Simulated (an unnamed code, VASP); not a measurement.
# How long does HSE06 take for GeSi3?

The system is a periodic cell of composition GeSi3. A run at the HSE06 level (64 atoms, 1×1×1 k mesh) took 3.4 min in the unnamed code, on 7 threads of an Arm Neoverse V2.

Cell: 64 atoms, space group P1, edges of 10.973 Å, angles of 90°, 20.64 Å³ per atom. Single points with forces, populations and analysis of states, computed with the unnamed code. Settings: a 1×1×1 k mesh; no spin polarisation. Hardware for each run: 7 threads of an Arm Neoverse V2.
- r²SCAN (plane waves to 500 eV with PAW): 26 s; gap 0.75 eV, largest force 0.117 eV/Å
- HSE06 (plane waves to 420 eV with PAW): 3.4 min; gap 1.17 eV, largest force 0.090 eV/Å

No cost ratio is given, since the runs differ in settings.

The cell is the same as above. Single points with forces and stress, run with VASP 6.6.1. Settings: plane waves to 520 eV with PAW (Ge_d, Si); no spin polarisation.
- PBEsol (1×1×1 shifted mesh; symmetry off): gap 0.98 eV, pressure 0.0 GPa, largest force 0.077 eV/Å
- r²SCAN (1×1×1 mesh): gap 0.75 eV, pressure 0.9 GPa, largest force 0.102 eV/Å

Each step of the r²SCAN (VASP) run was launched with `mpirun -np 1 vasp_gam > vasp.out`.

Times are wall-clock times, each measured once on a shared host, where other jobs can slow it. The times of the unnamed code are those of a development build of December 2026. Gaps are read on the k mesh, which can miss the band edges. Results belong to these settings; their convergence is not shown here.
